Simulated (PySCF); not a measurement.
# Timings for C6H9NO: LC-ωPBE and PBE0

C6H9NO (SMILES CC#CC(=O)N(C)C) has 17 atoms, and is taken here as neutral and with spin multiplicity 1. A TDDFT calculation at the PBE0/def2-SVPD level (235 basis functions) finished in 78 s in PySCF, on 1 thread of an Arm Neoverse N1. Every run below took under five minutes.

Neighbour distances: C–O 1.22 Å, C–N 1.36 to 1.44 Å, C–C 1.20 to 1.44 Å, C–H 1.09 Å. TDDFT calculations with polarisability, computed with PySCF 2.14.0 (with in-house routines). Settings: density fitting. Hardware for each run: 1 thread of an Arm Neoverse N1.
- LC-ωPBE (6-31G*, 130 functions; 6 singlets and 5 triplets; Tamm–Dancoff): 43 s; lowest singlet excitation 5.16 eV, HOMO–LUMO gap 11.50 eV
- PBE0 (def2-SVPD, 235 functions; 6 singlets and 2 triplets; also fields on a grid): 78 s; lowest singlet excitation 4.85 eV, HOMO–LUMO gap 6.49 eV

No cost ratio is given, since the runs differ in settings.

Each time is the wall time of a single run on a shared host, where other jobs can slow it. Results belong to these settings; their convergence is not shown here.
